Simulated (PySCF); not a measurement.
# C4H8OS: results and run times by method

C4H8OS (SMILES SC1CCCO1) has 14 atoms, and is taken here as neutral and with spin multiplicity 1. A run at the TPSS/def2-TZVP level (240 basis functions) took 11 s in PySCF, on 1 thread of an AMD EPYC 9R45 (Zen 5). Every run below took under a minute.

Neighbour distances include: C–S 1.88 Å, C–O 1.38 to 1.43 Å, C–C 1.52 to 1.54 Å, S–H 1.33 Å. Single point, computed with PySCF 2.14.0 (with in-house routines). Settings: def2-TZVP (240 functions); density fitting; continuum solvent, tetrahydrofuran. TPSS took 11 s on 1 thread of an AMD EPYC 9R45 (Zen 5). Result: energy −630.80795 hartree, HOMO–LUMO gap 5.40 eV, dipole 3.20 D.

The geometry is the same as above. NMR calculation, computed with PySCF 2.14.0 (with in-house routines). Settings: pcSseg-1 (149 functions); density fitting; continuum solvent, tetrahydrofuran. KT3 took 6.0 s on 1 thread of an AMD EPYC 9R45 (Zen 5). Result: mean C shielding 127.0 ppm, mean H shielding 28.50 ppm, HOMO–LUMO gap 5.27 eV.

Each time is the wall time of a single run on a shared host, where other jobs can slow it. Results belong to these settings; their convergence is not shown here.
